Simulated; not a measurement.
# C6H8NP at 2 levels of theory: results, times and hardware

C6H8NP (SMILES CCc1cnccp1) has 16 atoms, and is taken here as neutral and with spin multiplicity 1. A run at the r²SCAN-D4/def2-SVP level (156 basis functions) finished in 2.1 s, on 4 threads of an Arm Neoverse V2. Every run below took under ten seconds.

Neighbour distances: C–P 1.73 to 1.75 Å, C–N 1.32 Å, C–C 1.38 to 1.53 Å, C–H 1.08 to 1.09 Å. Single points, run with an electronic-structure code. Each one ran with 4 threads of an Arm Neoverse V2.

| Method | Basis | Energy (hartree) | Wall time | Notes |
| --- | --- | --- | --- | --- |
| r²SCAN-D4 | def2-SVP (156 functions) | −629.03071 | 2.1 s | no search from other starts |
| HF | STO-3G (52 functions) | −619.71302 | 0.20 s |  |

No cost ratio is given, since the runs differ in settings.

The r²SCAN-D4/def2-SVP run was launched with `dft run input.yaml --threads 4 --pin off --max-ram 7830MiB --events-out events.jsonl --progress --plain --runs-dir runs`.

Each time is the wall time of a single run on a shared host, where other jobs can slow it. The times of the program are those of a development build of December 2026. Unless noted, its times include a search for a lower state from other starts. The results hold for the settings shown, and need not be converged.
